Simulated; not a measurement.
# How long does CCSD(T) take for C3H9FSeSi?

C3H9FSeSi (SMILES CC[SiH](F)[Se]C) has 15 atoms, and is taken here as neutral and with spin multiplicity 1. A run at the CCSD(T)/def2-SVP level (151 basis functions) finished in 31 s, on 4 threads of an Arm Neoverse V2. Every run below took under a minute.

Neighbour distances include: Si–Se 2.27 Å, C–Se 1.98 Å, Si–F 1.64 Å, Si–C 1.87 Å. Single points, run with an electronic-structure code. Each run used 4 threads of an Arm Neoverse V2.
- MP2 (def2-TZVPP, 340 functions; 18 frozen orbitals): 8.4 s; energy −2908.44180 hartree, correlation energy −1.17620 hartree
- CCSD(T) (def2-SVP, 151 functions; 18 frozen orbitals): 31 s; energy −2907.63802 hartree, correlation energy −1.03764 hartree

No cost ratio is given, since the runs differ in settings.

Another geometry was used too. Neighbour distances include: Si–Se 2.27 Å, C–Se 1.96 Å, Si–F 1.61 Å, Si–C 1.90 Å. Single point, run with an electronic-structure code. Settings: def2-SVP (151 functions); no search from other starts. r²SCAN-D4 took 1.9 s on 4 threads of an Arm Neoverse V2. Result: energy −2910.01651 hartree.

The CCSD(T)/def2-SVP run was launched with `dft run input.yaml --threads 4 --pin off --max-ram 7830MiB --events-out events.jsonl --progress --plain --runs-dir runs`.

Each time is the wall time of a single run on a host shared with other jobs, which makes it rough. The program was a development build of December 2026, and later builds may differ in speed. Unless noted, its times include a search for a lower state from other starts. The results hold for the settings shown, and need not be converged.
